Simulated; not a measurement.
# The cost of calculations on Cd4

Cd4 has 4 atoms, and is taken here with a charge of −1 and with spin multiplicity 4, which need not be its ground state. A run at the RPA@PBE/def2-TZVPD level (160 basis functions) took 12 s, on 4 threads of an Arm Neoverse V2, building on an earlier run.

Neighbour distances: Cd–Cd 2.84 to 2.90 Å. Single points, computed with an electronic-structure code. Settings: def2-TZVPD (160 functions); unrestricted; no search from other starts; core potential; started from an earlier run. Each one ran with 4 threads of an Arm Neoverse V2.

| Method | Energy (hartree) | Correlation energy (hartree) | Wall time | Notes |
| --- | --- | --- | --- | --- |
| BLYP | −670.96225 | – | 7.0 s |  |
| PBE | −671.13918 | – | 7.0 s |  |
| r²SCAN | −671.34648 | – | 14 s |  |
| B3LYP | −671.34475 | – | 12 s |  |
| CAM-B3LYP | −670.96426 | – | 14 s |  |
| PBE0 | −671.08456 | – | 12 s |  |
| MP2 | −669.49949 | −2.02989 | 7.5 s | no frozen orbitals |
| RPA@PBE | −670.01691 | −2.62672 | 12 s | no frozen orbitals |

No ratio to PBE is drawn for the higher levels, because of a start from an earlier run. The highest filled level lies above zero in at least one run, where the extra charge is then held only by the finite basis. ⟨S²⟩ of the unrestricted determinant reaches 3.93, against 3.75 for a pure spin state.

The RPA@PBE run was launched with `dft run in.yaml --threads 4 --pin off --events-out ev --progress --plain --max-ram 3916MiB`.

Each time is the wall time of a single run on a shared host, where other jobs can slow it. The times of the program are those of a development build of December 2026. The results hold for the settings shown, and need not be converged.
